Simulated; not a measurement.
What LDA and CCSD(T) cost for InSiNH8O3

InSiNH8O3 (SMILES [OH][In-]([OH])([OH])[NH2+][SiH3]) has 14 atoms, and is taken here as neutral and with spin multiplicity 1. A run at the CCSD(T)/def2-SVP level (140 basis functions) took 28 s, on 4 threads of an Arm Neoverse V2. Every run below took under a minute.

Neighbour distances include: In–O 2.00 to 2.01 Å, In–N 2.31 Å, Si–N 1.79 Å, Si–H 1.47 to 1.49 Å. Single points, computed with an electronic-structure code. Settings: core potential. Hardware for each run: 4 threads of an Arm Neoverse V2.

Method     Basis                       Energy (hartree)  Correlation energy (hartree)  HOMO–LUMO gap (eV)  Dipole (D)  Wall time  Notes
LDA        def2-TZVPP (328 functions)  −761.51156        –                             4.27                –           2.1 s
BLYP-D4    def2-TZVPP (328 functions)  −765.01250        –                             4.26                –           3.4 s
B97M-V     def2-TZVPP (328 functions)  −764.94457        –                             4.85                –           14 s
r²SCAN-D4  def2-TZVPP (328 functions)  −765.00595        –                             5.00                2.52        7.5 s      also forces
HSE06-D4   def2-TZVPP (328 functions)  −764.65107        –                             6.10                –           6.0 s
LC-ωPBE    def2-TZVPP (328 functions)  −764.88250        –                             11.94               –           4.5 s
PBE0-D4    def2-TZVPP (328 functions)  −764.67308        –                             6.88                –           5.5 s
PBE-QIDH   def2-TZVPP (328 functions)  −764.34705        –                             –                   –           11 s       13 frozen orbitals
MP2        def2-TZVPP (328 functions)  −763.45417        −1.38280                      –                   –           7.5 s      13 frozen orbitals
RPA@PBE    def2-TZVPP (328 functions)  −764.11380        −2.13853                      –                   –           14 s       13 frozen orbitals
CCSD(T)    def2-SVP (140 functions)    −762.61434        −1.02101                      –                   –           28 s       13 frozen orbitals

At the same numerical settings on the same kind of machine, PBE-QIDH/def2-TZVPP took about 5.3 times as long as LDA/def2-TZVPP, MP2/def2-TZVPP about 3.6 times and RPA@PBE/def2-TZVPP about 6.6 times. No ratio to LDA/def2-TZVPP is drawn for r²SCAN-D4/def2-TZVPP or CCSD(T)/def2-SVP, since the runs differ in settings.

The CCSD(T)/def2-SVP run was launched with:
    dft run in.yaml --threads 4 --pin off --events-out ev --progress --plain --max-ram 11315MiB

Each time is the wall time of a single run on a host shared with other jobs, which makes it rough. The program was a development build of December 2026, and later builds may differ in speed. Unless noted, its times include a search for a lower state from other starts. Results belong to these settings; their convergence is not shown here.
